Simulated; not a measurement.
# C2H3FGeLi2: results and run times by method

C2H3FGeLi2 has 9 atoms, and is taken here as neutral and with spin multiplicity 1. A run at the r²SCAN-D4/def2-SVP level (107 basis functions) finished in 3.3 s, on 2 threads of an Intel Xeon at 2.7 GHz. Every run below took under ten seconds.

Neighbour distances include: Ge–C 1.91 Å, Li–Ge 2.89 Å, C–C 1.24 Å, Li–F 1.66 to 1.74 Å. No bond of normal length joins C2HFGeLi2, H and H, which come within 0.81 Å. Single points, run with an electronic-structure code. Each run used 2 threads of an Intel Xeon at 2.7 GHz.
- r²SCAN-D4 (def2-SVP, 107 functions; no search from other starts): 3.3 s; energy −2269.39297 hartree
- HF (STO-3G, 46 functions): 0.31 s; energy −2240.98763 hartree

No ratio is drawn from the two times, since the runs differ in settings.

The r²SCAN-D4/def2-SVP run was launched with `dft run input.yaml --threads 2 --pin off --max-ram 4350MiB --events-out events.jsonl --progress --plain --runs-dir runs`.

Each time is the wall time of a single run on a host shared with other jobs, which makes it rough. The times of the program are those of a development build of December 2026. Unless noted, its times include a search for a lower state from other starts. The results hold for the settings shown, and need not be converged.
